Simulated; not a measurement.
# What LDA and CCSD(T) cost for CH4BClO

CH4BClO (SMILES OBCCl) has 8 atoms, and is taken here as neutral and with spin multiplicity 1. A run at the CCSD(T)/def2-TZVPP level (191 basis functions) took 59 s, on 2 threads of an Arm Neoverse V2.

Neighbour distances include: C–Cl 1.79 Å, B–O 1.34 Å, B–C 1.58 Å, O–H 0.97 Å. Single points, computed with an electronic-structure code. Each one ran with 2 threads of an Arm Neoverse V2.

| Method | Basis | Energy (hartree) | Correlation energy (hartree) | HOMO–LUMO gap (eV) | Dipole (D) | Wall time | Notes |
| --- | --- | --- | --- | --- | --- | --- | --- |
| LDA | def2-TZVPP (191 functions) | −598.22167 | – | 5.79 | – | 1.1 s |  |
| revPBE-D4 | def2-TZVPP (191 functions) | −600.79843 | – | 5.98 | – | 2.0 s |  |
| B97M-V | def2-TZVPP (191 functions) | −600.78042 | – | 6.69 | – | 9.5 s |  |
| r²SCAN-D4 | def2-TZVPP (191 functions) | −600.80264 | – | 6.61 | 1.11 | 5.0 s | also forces |
| HSE06-D4 | def2-TZVPP (191 functions) | −600.58338 | – | 7.56 | – | 2.9 s |  |
| PBE0-D4 | def2-TZVPP (191 functions) | −600.59907 | – | 8.35 | – | 2.6 s |  |
| ωB97X-V | def2-TZVPP (191 functions) | −600.80109 | – | 13.02 | – | 7.0 s |  |
| B2PLYP | def2-TZVPP (191 functions) | −600.67038 | – | – | – | 4.8 s | 8 frozen orbitals |
| MP2 | def2-QZVPP (361 functions) | −600.14948 | −0.76012 | – | – | 17 s | 8 frozen orbitals |
| RPA@PBE | def2-TZVPP (191 functions) | −600.47573 | −1.14903 | – | – | 4.7 s | 8 frozen orbitals |
| CCSD(T) | def2-TZVPP (191 functions) | −600.13927 | −0.76943 | – | – | 59 s | 8 frozen orbitals |

On like hardware and at like settings, B2PLYP/def2-TZVPP took about 4.2 times as long as LDA/def2-TZVPP, RPA@PBE/def2-TZVPP about 4.1 times and CCSD(T)/def2-TZVPP about 51 times. No ratio to LDA/def2-TZVPP is drawn for r²SCAN-D4/def2-TZVPP or MP2/def2-QZVPP, since the runs differ in settings.

The CCSD(T)/def2-TZVPP run was launched with `dft run in.yaml --threads 2 --pin off --events-out ev --progress --plain --max-ram 4352MiB`.

Each time is the wall time of a single run on a host shared with other jobs, which makes it rough. The times of the program are those of a development build of December 2026. Unless noted, its times include a search for a lower state from other starts. Results belong to these settings; their convergence is not shown here.
